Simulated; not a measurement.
# C2H6GaN: results and run times by method

C2H6GaN has 10 atoms, and is taken here as neutral and with spin multiplicity 1. A run at the CCSD(T)/def2-TZVPP level (225 basis functions) took 55 s, on 4 threads of an Intel Xeon Platinum 8488C (Sapphire Rapids).

Neighbour distances include: Ga–N 1.87 Å, C–N 1.45 Å, C–C 1.52 Å, N–H 1.01 Å. Single points, computed with an electronic-structure code. Each one ran with 4 threads of an Intel Xeon Platinum 8488C (Sapphire Rapids).

| Method | Basis | Energy (hartree) | Correlation energy (hartree) | HOMO–LUMO gap (eV) | Dipole (D) | Wall time | Notes |
| --- | --- | --- | --- | --- | --- | --- | --- |
| PBE-D4 | def2-TZVPP (225 functions) | −2059.02795 | – | 3.24 | 1.02 | 1.9 s | also forces |
| r²SCAN-D4 | def2-TZVPP (225 functions) | −2059.39601 | – | 3.66 | 1.10 | 2.6 s | also forces |
| B3LYP-D4 | def2-TZVPP (225 functions) | −2059.56317 | – | 4.73 | 0.85 | 2.7 s | also forces |
| PBE0-D4 | def2-TZVPP (225 functions) | −2059.07928 | – | 5.19 | – | 2.1 s |  |
| ωB97X-V | def2-TZVPP (225 functions) | −2059.26889 | – | 9.27 | – | 4.2 s |  |
| B2PLYP | def2-TZVPP (225 functions) | −2059.00693 | – | – | – | 3.5 s | 12 frozen orbitals |
| MP2 | def2-QZVPP (440 functions) | −2058.08838 | −1.05489 | – | – | 15 s | 12 frozen orbitals |
| CCSD(T) | def2-TZVPP (225 functions) | −2057.81724 | −0.83040 | – | – | 55 s | 12 frozen orbitals |

With matching settings and hardware, r²SCAN-D4/def2-TZVPP took about 1.4 times as long as PBE-D4/def2-TZVPP, and B3LYP-D4/def2-TZVPP about 1.4 times. No ratio to PBE-D4/def2-TZVPP is drawn for the other higher levels, since the runs differ in settings.

The CCSD(T)/def2-TZVPP run was launched with `dft run in.yaml --threads 4 --pin off --events-out ev --progress --plain --max-ram 10444MiB`.

Times are wall-clock times, each measured once on a host shared with other jobs, which makes it rough. The times of the program are those of a development build of December 2026. Unless noted, its times include a search for a lower state from other starts. Results belong to these settings; their convergence is not shown here.
